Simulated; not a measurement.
# How long does r²SCAN take for GaSiH2OClF2?

GaSiH2OClF2 has 8 atoms, and is taken here as neutral and with spin multiplicity 1. A run at the r²SCAN-D4/def2-SVP level (120 basis functions) took 3.3 s, on 2 threads of an Arm Neoverse V2. Every run below took under ten seconds.

Neighbour distances include: Ga–F 1.88 Å, Si–Cl 1.98 Å, Si–F 1.66 Å, Si–O 1.59 Å. No bond of normal length joins SiH2OClF and GaF, which come within 1.82 Å. Single points, run with an electronic-structure code. Each run used 2 threads of an Arm Neoverse V2.

| Method | Basis | Energy (hartree) | HOMO–LUMO gap (eV) | Wall time | Notes |
| --- | --- | --- | --- | --- | --- |
| r²SCAN-D4 | def2-SVP (120 functions) | −2950.00141 | 5.02 | 3.3 s | no search from other starts |
| HF | STO-3G (53 functions) | −2912.18085 | – | 2.2 s |  |

No ratio is drawn from the two times, since the runs differ in settings.

The r²SCAN-D4/def2-SVP run was launched with `dft run input.yaml --threads 2 --pin off --max-ram 4350MiB --events-out events.jsonl --progress --plain --runs-dir runs`.

Each time is the wall time of a single run on a host shared with other jobs, which makes it rough. The times of the program are those of a development build of December 2026. Unless noted, its times include a search for a lower state from other starts. Results belong to these settings; their convergence is not shown here.
